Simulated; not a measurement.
# What HF and r²SCAN cost for CH4B2Br

CH4B2Br (SMILES [Br-].[H]B=CB) has 8 atoms, and is taken here with a charge of −1 and with spin multiplicity 1. A run at the r²SCAN-D4/def2-SVPD level (133 basis functions) took 33 s, on 2 threads of an AMD EPYC (Zen 3). Every run below took under a minute.

Neighbour distances: B–C 1.40 to 1.53 Å, C–H 1.08 Å, B–H 1.15 to 1.18 Å. No bond of normal length joins CH4B2 and Br, which come within 11.12 Å. Single points, computed with an electronic-structure code. Each one ran with 2 threads of an AMD EPYC (Zen 3).

| Method | Basis | Energy (hartree) | Wall time | Notes |
| --- | --- | --- | --- | --- |
| r²SCAN-D4 | def2-SVPD (133 functions) | −2663.92626 | 33 s | no search from other starts |
| HF | STO-3G (37 functions) | −2632.91152 | 0.76 s |  |

No ratio is drawn from the two times, since the runs differ in settings.

The r²SCAN-D4/def2-SVPD run was launched with `dft run input.yaml --threads 2 --pin off --max-ram 4350MiB --events-out events.jsonl --progress --plain --runs-dir runs`.

Each time is the wall time of a single run on a shared host, where other jobs can slow it. The times of the program are those of a development build of December 2026. Unless noted, its times include a search for a lower state from other starts. The results hold for the settings shown, and need not be converged.
